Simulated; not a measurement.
# Timings for Si48C47F: PBE, HSE06 and more

The system is a supercell of composition Si48C47F with a charge of +1 per cell. A run at the HSE06 level (96 atoms, 1×1×1 shifted k mesh) took 70 s, on 8 threads of an Intel Xeon 6975P-C (Granite Rapids), building on an earlier run. Every run below took under five minutes.

Cell: 96 atoms, edges of 10.718, 10.718 and 10.129 Å, angles of 90°, 90° and 120°, 10.50 Å³ per atom. Single points with forces, computed with an electronic-structure code. Settings: no spin polarisation. Each run used 8 threads of an Intel Xeon 6975P-C (Granite Rapids).
- PBE (plane waves to 420 eV with PAW (an earlier set); 2×2×2 shifted mesh; started from an earlier run; also populations and analysis of states): 19 s; gap 1.81 eV, largest force 0.065 eV/Å
- r²SCAN (plane waves to 500 eV with PAW (an earlier set); 1×1×1 shifted mesh): 9.3 s; gap 2.23 eV, largest force 0.372 eV/Å
- HSE06 (plane waves to 420 eV with PAW (an earlier set); 1×1×1 shifted mesh; started from an earlier run; also populations and analysis of states): 70 s; gap 2.69 eV, largest force 0.351 eV/Å

No ratio to PBE is drawn for r²SCAN or HSE06, since the runs differ in settings.

The HSE06 run was launched with `dft run input.yaml --threads 8 --pin off --max-ram 19783MiB --backend cpu --events-out ev --progress --plain --runs-dir out`.

Times are wall-clock times, each measured once on a host shared with other jobs, which makes it rough. The program was a development build of December 2026, and later builds may differ in speed. Gaps lie between the cell's highest filled and lowest empty level on the k mesh. The results hold for the settings shown, and need not be converged.
